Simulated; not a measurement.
# How long does r²SCAN take for CBr2F2?

CBr2F2 (SMILES BrBr.F[C]F) has 5 atoms, and is taken here as neutral and with spin multiplicity 1. A run at the r²SCAN-D4/def2-SVP level (106 basis functions) finished in 1.9 s, on 2 threads of an Arm Neoverse V1. Every run below took under ten seconds.

Neighbour distances: Br–Br 2.27 Å, C–F 1.30 Å. No bond of normal length joins CF2 and Br2, which come within 3.18 Å. Single points, computed with an electronic-structure code. Each run used 2 threads of an Arm Neoverse V1.
- r²SCAN-D4 (def2-SVP, 106 functions; no search from other starts): 1.9 s; energy −5385.06347 hartree
- HF (STO-3G, 51 functions): 0.30 s; energy −5322.72587 hartree

No cost ratio is given, since the runs differ in settings.

The r²SCAN-D4/def2-SVP run was launched with `dft run input.yaml --threads 2 --pin off --max-ram 4350MiB --events-out events.jsonl --progress --plain --runs-dir runs`.

Each time is the wall time of a single run on a host shared with other jobs, which makes it rough. The program was a development build of December 2026, and later builds may differ in speed. Unless noted, its times include a search for a lower state from other starts. Results belong to these settings; their convergence is not shown here.
